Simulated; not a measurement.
# How long does r²SCAN take for LiVSnO4?

The system is a crystal of composition LiVSnO4. A run at the r²SCAN level (14 atoms, 8×8×8 k mesh) finished in 3.6 min, on 1 thread of an Arm Neoverse V1. Every run below took under five minutes.

Cell: 14 atoms, space group Imma, edges of 6.231 Å, angles of 121.9°, 119.5° and 88.8°, 12.08 Å³ per atom. Single points with forces, stress, populations and field gradients, computed with an electronic-structure code. Settings: an 8×8×8 k mesh; no spin polarisation. Hardware for each run: 1 thread of an Arm Neoverse V1.

| Method | Basis | Gap (eV) | Pressure (GPa) | Largest force (eV/Å) | Wall time |
| --- | --- | --- | --- | --- | --- |
| PBE | PAW, 420 eV | none | −3.7 | 0.826 | 1.7 min |
| r²SCAN | PAW, 500 eV | none | −9.2 | 0.838 | 3.6 min |

No cost ratio is given, since the runs differ in settings. The forces show that the atoms are well away from equilibrium.

The r²SCAN run was launched with `dft run input.yaml --threads 1 --pin off --max-ram 2560MiB --backend cpu --events-out ev --progress --plain --runs-dir out`.

Times are wall-clock times, each measured once on a shared host, where other jobs can slow it. The times of the program are those of a development build of December 2026. The results hold for the settings shown, and need not be converged.
